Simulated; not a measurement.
Timings for C2H7ClInNS: PBE, CCSD(T) and more

C2H7ClInNS (SMILES C[N](C)[In]([SH])[Cl]) has 13 atoms, and is taken here as neutral and with spin multiplicity 1. A run at the CCSD(T)/def2-TZVPP level (325 basis functions) took 13 s, on one NVIDIA H100 GPU and 2 threads of an AMD EPYC 7R13 (Zen 3). Every run below took under a minute.

Neighbour distances include: In–Cl 2.33 Å, In–S 2.36 Å, In–N 1.99 Å, C–N 1.44 Å. Single points, computed with an electronic-structure code. Settings: core potential. Each run used one NVIDIA H100 GPU and 2 threads of an AMD EPYC 7R13 (Zen 3).

Method     Basis                       Energy (hartree)  Correlation energy (hartree)  HOMO–LUMO gap (eV)  Dipole (D)  Wall time  Notes
PBE-D4     def2-TZVPP (325 functions)  −1183.33929       –                             2.71                1.91        21 s       also forces
r²SCAN-D4  def2-TZVPP (325 functions)  −1183.80271       –                             3.13                1.93        5.0 s      also forces
PBE0-D4    def2-TZVPP (325 functions)  −1183.42398       –                             4.82                –           6.0 s
ωB97M-V    def2-TZVPP (325 functions)  −1183.70099       –                             8.97                1.78        7.0 s      also forces
ωB97X-V    def2-TZVPP (325 functions)  −1183.67850       –                             9.22                –           8.5 s
B2PLYP     def2-TZVPP (325 functions)  −1183.27535       –                             –                   –           7.5 s      17 frozen orbitals
MP2        def2-QZVPP (603 functions)  −1182.16932       −1.47442                      –                   –           6.0 s      17 frozen orbitals
CCSD(T)    def2-TZVPP (325 functions)  −1181.97848       −1.31555                      –                   –           13 s       17 frozen orbitals

No ratio to PBE-D4/def2-TZVPP is drawn for the higher levels, because of different settings or a GPU on a shared host.

The CCSD(T)/def2-TZVPP run was launched with:
    dft run in.yaml --threads 2 --pin off --events-out ev --progress --plain --max-ram 32768MiB --backend cuda --devices 0, --max-vram 18GiB

Times are wall-clock times, each measured once on a shared host, where other jobs can slow it. Other jobs may have used the GPU too. The program was a development build of December 2026, and later builds may differ in speed. Unless noted, its times include a search for a lower state from other starts. Results belong to these settings; their convergence is not shown here.
